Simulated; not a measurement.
# What r²SCAN and CCSD(T) cost for CH5O3Sc

CH5O3Sc (SMILES C[O][Sc]([OH])[OH]) has 10 atoms, and is taken here as neutral and with spin multiplicity 3, which need not be its ground state. A run at the CCSD(T)/def2-SVP level (112 basis functions) needed 1.8 min, on 2 threads of an Arm Neoverse V1.

Neighbour distances: Sc–O 1.86 to 2.06 Å, C–O 1.38 Å, O–H 0.97 Å, C–H 1.11 Å. Single points, computed with an electronic-structure code. Settings: unrestricted. Hardware for each run: 2 threads of an Arm Neoverse V1.

| Method | Basis | Energy (hartree) | Correlation energy (hartree) | Wall time | Notes |
| --- | --- | --- | --- | --- | --- |
| MP2 | def2-TZVPP (258 functions) | −1026.45044 | −1.16363 | 52 s | 9 frozen orbitals |
| CCSD(T) | def2-SVP (112 functions) | −1025.83410 | −0.97464 | 1.8 min | 9 frozen orbitals |

No ratio is drawn from the two times, since the runs differ in settings.

Another geometry was used too. Neighbour distances: Sc–O 1.87 Å, C–O 1.38 Å, O–H 0.95 Å, C–H 1.10 Å. Single point with forces, run with an electronic-structure code. Settings: cc-pVTZ-DK (258 functions); unrestricted; no search from other starts. r²SCANh took 12 s on 4 threads of an Arm Neoverse V1. Result: energy −1031.18002 hartree, dipole 2.44 D.

Another geometry was used too. Neighbour distances: Sc–O 1.87 to 1.88 Å, C–O 1.36 Å, O–H 0.96 Å, C–H 1.10 to 1.11 Å. Single point, computed with an electronic-structure code. Settings: def2-SVP (112 functions); unrestricted; no search from other starts. r²SCAN-D4 took 6.3 s on 2 threads of an Arm Neoverse V1. Result: energy −1027.04377 hartree.

The CCSD(T)/def2-SVP run was launched with `dft run input.yaml --threads 2 --pin off --max-ram 5220MiB --events-out events.jsonl --progress --plain --runs-dir runs`.

Times are wall-clock times, each measured once on a host shared with other jobs, which makes it rough. The times of the program are those of a development build of December 2026. Unless noted, its times include a search for a lower state from other starts. Results belong to these settings; their convergence is not shown here.
